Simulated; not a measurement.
# CuGeNH2O: results and run times by method

CuGeNH2O (SMILES [OH][Ge-]=[NH+][Cu]) has 6 atoms, and is taken here as neutral and with spin multiplicity 1. A run at the r²SCAN-D4/def2-SVP level (101 basis functions) finished in 2.0 s, on 2 threads of an Arm Neoverse V2.

Neighbour distances include: Ge–O 1.80 Å, Ge–N 1.81 Å, Cu–N 1.81 Å, O–H 0.95 Å. Single points, computed with an electronic-structure code. Each one ran with 2 threads of an Arm Neoverse V2.

| Method | Basis | Energy (hartree) | Wall time | Notes |
| --- | --- | --- | --- | --- |
| r²SCAN-D4 | def2-SVP (101 functions) | −3848.03160 | 2.0 s | no search from other starts |
| HF | STO-3G (48 functions) | −3800.86187 | 2.7 s |  |

No ratio is drawn from the two times, since the runs differ in settings.

The r²SCAN-D4/def2-SVP run was launched with `dft run input.yaml --threads 2 --pin off --max-ram 4350MiB --events-out events.jsonl --progress --plain --runs-dir runs`.

Each time is the wall time of a single run on a host shared with other jobs, which makes it rough. The program was a development build of December 2026, and later builds may differ in speed. Unless noted, its times include a search for a lower state from other starts. The results hold for the settings shown, and need not be converged.
